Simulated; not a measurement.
The cost of calculations on C4H13AlO3Zn

C4H13AlO3Zn has 22 atoms, and is taken here as neutral and with spin multiplicity 1. A run at the CCSD(T)/def2-TZVPP level finished in 66 s, on one NVIDIA H100 GPU and 4 threads of an AMD EPYC 7R13 (Zen 3).

Neighbour distances include: Zn–Al 2.91 Å, Zn–C 1.97 to 2.02 Å, Al–O 1.70 to 1.72 Å, Al–C 2.42 Å. Single points, computed with an electronic-structure code. Settings: def2-TZVPP. Each one ran with one NVIDIA H100 GPU and 4 threads of an AMD EPYC 7R13 (Zen 3).

Method     Energy (hartree)  Dipole (D)  Wall time  Notes
PBE-D4     −2407.22973       3.50        2.5 s      also forces
r²SCAN-D4  −2407.84977       3.61        3.1 s      also forces
B3LYP-D4   −2408.20178       3.62        3.5 s      also forces
PBE0-D4    −2407.29823       3.63        3.0 s      also forces
ωB97M-V    −2407.81726       3.72        4.7 s      also forces
B2PLYP     −2407.49341       –           3.8 s
MP2        −2406.05352       –           2.8 s
CCSD(T)    −2406.10245       –           66 s

No ratio to PBE-D4 is drawn for the higher levels, because of different settings or a GPU on a shared host.

Times are wall-clock times, each measured once on a shared host, where other jobs can slow it. Other jobs may have used the GPU too. The program was a development build of December 2026, and later builds may differ in speed. Unless noted, its times include a search for a lower state from other starts. The results hold for the settings shown, and need not be converged.
